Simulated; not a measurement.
# How long does CCSD(T) take for AlOCl2?

AlOCl2 (SMILES [O-][Al]([Cl])[Cl]) has 4 atoms, and is taken here with a charge of −1 and with spin multiplicity 3, which need not be its ground state. A run at the CCSD(T)/def2-SVPD level (101 basis functions) finished in 14 s, on 1 thread of an AMD EPYC 9B45 (Zen 5). Every run below took under a minute.

Neighbour distances: Al–Cl 2.24 Å, Al–O 1.81 Å. Single points, run with an electronic-structure code. Settings: unrestricted. Each one ran with 1 thread of an AMD EPYC 9B45 (Zen 5).
- PBE0 (def2-TZVPD, 175 functions; also forces): 16 s; energy −1237.78123 hartree
- MP2 (def2-TZVPPD, 190 functions; 16 frozen orbitals): 15 s; energy −1236.66711 hartree, correlation energy −0.63500 hartree
- CCSD(T) (def2-SVPD, 101 functions; 16 frozen orbitals): 14 s; energy −1236.10606 hartree, correlation energy −0.54639 hartree

No ratio to PBE0/def2-TZVPD is drawn for MP2/def2-TZVPPD or CCSD(T)/def2-SVPD, since the runs differ in settings.

The CCSD(T)/def2-SVPD run was launched with `dft run input.yaml --threads 1 --pin off --max-ram 2610MiB --events-out events.jsonl --progress --plain --runs-dir runs`.

Times are wall-clock times, each measured once on a shared host, where other jobs can slow it. The program was a development build of December 2026, and later builds may differ in speed. Unless noted, its times include a search for a lower state from other starts. Results belong to these settings; their convergence is not shown here.
